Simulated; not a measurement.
How long does RPA@PBE take for C10H8Cl2MnN2?

C10H8Cl2MnN2 has 23 atoms, and is taken here as neutral and with spin multiplicity 4, which need not be its ground state. A run at the RPA@PBE/def2-TZVP level (539 basis functions) needed 11 s, on one NVIDIA H100 GPU and 2 threads of an AMD EPYC 7R13 (Zen 3), building on an earlier run. Every run below took under a minute.

Neighbour distances include: Mn–Cl 2.21 Å, Mn–N 1.99 Å, C–N 1.36 to 1.39 Å, C–C 1.39 to 1.44 Å. Single points, run with an electronic-structure code. Settings: def2-TZVP (539 functions); unrestricted; no search from other starts; started from an earlier run. Hardware for each run: one NVIDIA H100 GPU and 2 threads of an AMD EPYC 7R13 (Zen 3).

Method     Energy (hartree)  Correlation energy (hartree)  Wall time  Notes
LDA        −2557.47193       –                             4.1 s      density fitting
PBE-D4     −2565.98363       –                             5.5 s      density fitting
r²SCAN-D4  −2566.82640       –                             6.5 s      density fitting
HF         −2561.35008       –                             6.0 s      density fitting
PBE0-D4    −2566.07441       –                             6.5 s      density fitting
ωB97M-V    −2566.84287       –                             17 s       density fitting
MP2        −2564.01738       −2.66687                      10 s       27 frozen orbitals
RPA@PBE    −2565.42456       −4.35907                      11 s       27 frozen orbitals

No ratio to PBE-D4 is drawn for the higher levels, because of different settings or a start from an earlier run. ⟨S²⟩ of the unrestricted determinant reaches 5.54, against 3.75 for a pure spin state.

The RPA@PBE run was launched with:
    dft run in.yaml --threads 2 --pin off --events-out ev --progress --plain --max-ram 22528MiB --backend cuda --devices 0, --max-vram 18GiB

Times are wall-clock times, each measured once on a shared host, where other jobs can slow it. Other jobs may have used the GPU too. The times of the program are those of a development build of December 2026. The results hold for the settings shown, and need not be converged.
